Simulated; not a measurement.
# What r²SCAN and PBE0 cost for CH4AuFOSi

CH4AuFOSi (SMILES CO[SiH](F)[Au]) has 9 atoms, and is taken here as neutral and with spin multiplicity 3, which need not be its ground state. A run at the PBE0/def2-TZVPD level (239 basis functions) needed 18 s, on 2 threads of an Arm Neoverse V1. Every run below took under a minute.

Neighbour distances include: Au–Si 2.31 Å, Si–F 1.63 Å, Si–O 1.65 Å, C–O 1.41 Å. Single point, computed with an electronic-structure code. Settings: def2-TZVPD (239 functions); unrestricted; core potential. PBE0 took 18 s on 2 threads of an Arm Neoverse V1. Result: energy −640.56768 hartree.

Another geometry was used too. Neighbour distances include: Au–Si 2.32 Å, Si–F 1.61 Å, Si–O 1.62 Å, C–O 1.38 Å. Single point, computed with an electronic-structure code. Settings: def2-SVP (112 functions); unrestricted; no search from other starts; core potential. r²SCAN-D4 took 5.1 s on 2 threads of an Arm Neoverse V1. Result: energy −640.46091 hartree.

The PBE0/def2-TZVPD run was launched with `dft run input.yaml --threads 2 --pin off --max-ram 4350MiB --events-out events.jsonl --progress --plain --runs-dir runs`.

Times are wall-clock times, each measured once on a host shared with other jobs, which makes it rough. The program was a development build of December 2026, and later builds may differ in speed. Unless noted, its times include a search for a lower state from other starts. The results hold for the settings shown, and need not be converged.
